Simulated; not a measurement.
# How long does RPA@HF take for C2H5FSeSi?

C2H5FSeSi (SMILES FC[SiH2]C=[Se]) has 10 atoms, and is taken here as neutral and with spin multiplicity 3, which need not be its ground state. A run at the RPA@HF/x2c-TZVPPall level (253 basis functions) finished in 17 s, on 4 threads of an Arm Neoverse V1. Every run below took under a minute.

Neighbour distances include: C–Se 1.76 Å, Si–C 1.87 to 1.89 Å, C–F 1.39 Å, Si–H 1.49 Å. Single points, computed with an electronic-structure code. Each one ran with 4 threads of an Arm Neoverse V1.

| Method | Basis | Energy (hartree) | Correlation energy (hartree) | Dipole (D) | Wall time | Notes |
| --- | --- | --- | --- | --- | --- | --- |
| B97M-V | ANO-RCC-VTZP (237 functions) | −2898.51011 | – | – | 33 s | unrestricted |
| r²SCAN | def2-TZVPD (259 functions) | −2869.98184 | – | 1.66 | 45 s | unrestricted; also forces |
| RPA@HF | x2c-TZVPPall (253 functions) | −2897.32481 | −1.47847 | – | 17 s | no frozen orbitals; restricted open-shell; density fitting |

No ratio to B97M-V/ANO-RCC-VTZP is drawn for RPA@HF/x2c-TZVPPall, since the runs differ in settings.

The RPA@HF/x2c-TZVPPall run was launched with `dft run in.yaml --threads 4 --pin off --events-out ev --progress --plain --max-ram 10444MiB`.

Each time is the wall time of a single run on a host shared with other jobs, which makes it rough. The program was a development build of December 2026, and later builds may differ in speed. Unless noted, its times include a search for a lower state from other starts. The results hold for the settings shown, and need not be converged.
